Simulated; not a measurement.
# What PBE and PBE0 cost for SiS3

SiS3 has 4 atoms, and is taken here as neutral and with spin multiplicity 1. A run at the PBE0-D4/def2-TZVPD level (181 basis functions) finished in 3.8 s, on 4 threads of an Arm Neoverse N1, building on an earlier run. Every run below took under ten seconds.

Neighbour distances: Si–S 2.03 Å. Single points, run with an electronic-structure code. Settings: def2-TZVPD (181 functions); no search from other starts; started from an earlier run. Each run used 4 threads of an Arm Neoverse N1.

| Method | Energy (hartree) | HOMO–LUMO gap (eV) | Wall time |
| --- | --- | --- | --- |
| PBE-D4 | −1483.49724 | 0.29 | 2.5 s |
| r²SCAN-D4 | −1484.02862 | 0.38 | 6.5 s |
| PBE0-D4 | −1483.58532 | 1.84 | 3.8 s |

No ratio to PBE-D4 is drawn for r²SCAN-D4 or PBE0-D4, because of a start from an earlier run.

The PBE0-D4 run was launched with `dft run in.yaml --threads 4 --pin off --events-out ev --progress --plain --max-ram 3916MiB`.

Each time is the wall time of a single run on a shared host, where other jobs can slow it. The times of the program are those of a development build of December 2026. The results hold for the settings shown, and need not be converged.
